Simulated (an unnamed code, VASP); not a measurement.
# SnGe7 at 4 levels of theory: results, times and hardware

The system is a crystal of composition SnGe7. A run at the HSE06 level (8 atoms, 6×4×4 k mesh) needed 4.3 min in the unnamed code, on 8 threads of an Arm Neoverse V2.

Cell: 8 atoms, space group Amm2, edges of 4.093, 7.101 and 7.101 Å, angles of 109.6°, 90° and 90°, 24.31 Å³ per atom. Single points with forces and stress, run with the unnamed code. Settings: no spin polarisation.

| Method | Basis | k mesh | Gap (eV) | Pressure (GPa) | Largest force (eV/Å) | Wall time | Hardware | Notes |
| --- | --- | --- | --- | --- | --- | --- | --- | --- |
| PBEsol | PAW (an earlier set), 420 eV | 6×4×4 | none | 0.0 | 0.022 | 10 s | 3 threads, Intel Xeon at 2.3 GHz |  |
| r²SCAN | PAW (an earlier set), 500 eV | 10×6×6 | 0.05 | 0.0 | 0.052 | 25 s | 4 threads, Intel Xeon 6975P-C (Granite Rapids) |  |
| HSE06 | PAW (an earlier set), 420 eV | 6×4×4 | 0.09 | 0.3 | 0.041 | 4.3 min | 8 threads, Arm Neoverse V2 | also bands on a path |

No ratio to PBEsol is drawn for r²SCAN or HSE06, since the runs differ in hardware and settings.

Another cell: 16 atoms, space group Amm2, edges of 8.196, 8.196 and 8.180 Å, angles of 60.1°, 60.1° and 60°, 24.30 Å³ per atom. Single points with forces and stress, run with VASP 6.6.1. Settings: plane waves to 520 eV with PAW (Ge_d, Sn_d); a 6×6×6 k mesh; no spin polarisation. Each one ran with one NVIDIA H100 GPU and 1 MPI rank on an Intel Xeon Platinum 8481C (Sapphire Rapids).

| Method | Gap (eV) | Pressure (GPa) | Largest force (eV/Å) | Notes |
| --- | --- | --- | --- | --- |
| PBEsol | none | −0.1 | 0.006 |  |
| r²SCAN | 0.02 | 0.1 | 0.046 | also fields on a grid |

Starting cell: 8 atoms, space group Amm2, edges of 4.074, 7.057 and 7.057 Å, angles of 109.5°, 90° and 90°, 23.91 Å³ per atom. Relaxations of cell and atoms, run with the unnamed code. Settings: a 6×4×4 k mesh; no spin polarisation. Each run used 4 threads of an Intel Xeon 6975P-C (Granite Rapids).

| Method | Basis | Relaxed volume (Å³/atom) | Gap (eV) | Wall time |
| --- | --- | --- | --- | --- |
| PBE | PAW (an earlier set), 420 eV | 25.50 | none | 27 s |
| r²SCAN | PAW (an earlier set), 500 eV | 24.33 | 0.03 | 43 s |

No cost ratio is given, since the runs differ in settings.

The HSE06 run was launched with `dft run input.yaml --threads 8 --pin off --max-ram 22528MiB --backend cpu --events-out ev --progress --plain --runs-dir out`.

Each time is the wall time of a single run on a shared host, where other jobs can slow it. Other jobs may have used the GPU too. The times of the unnamed code are those of a development build of December 2026. Gaps are read on the k mesh, which can miss the band edges. Results belong to these settings; their convergence is not shown here.
